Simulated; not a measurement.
# The cost of calculations on BSiH4Se

BSiH4Se (SMILES [BH2-]1[SiH+][SeH+]1) has 7 atoms, and is taken here with a charge of +1 and with spin multiplicity 1. A run at the r²SCAN-D4/def2-SVP level (84 basis functions) finished in 1.1 s, on 1 thread of an Intel Xeon 6975P-C (Granite Rapids). Every run below took under ten seconds.

Neighbour distances include: Si–Se 2.38 Å, B–Se 2.38 Å, B–Si 1.91 Å, Se–H 1.45 Å. Single points, run with an electronic-structure code. Each one ran with 1 thread of an Intel Xeon 6975P-C (Granite Rapids).
- r²SCAN-D4 (def2-SVP, 84 functions; no search from other starts): 1.1 s; energy −2717.49968 hartree
- HF (STO-3G, 36 functions): 0.16 s; energy −2685.60974 hartree

No cost ratio is given, since the runs differ in settings.

The r²SCAN-D4/def2-SVP run was launched with `dft run input.yaml --threads 1 --pin off --max-ram 2610MiB --events-out events.jsonl --progress --plain --runs-dir runs`.

Each time is the wall time of a single run on a shared host, where other jobs can slow it. The times of the program are those of a development build of December 2026. Unless noted, its times include a search for a lower state from other starts. The results hold for the settings shown, and need not be converged.
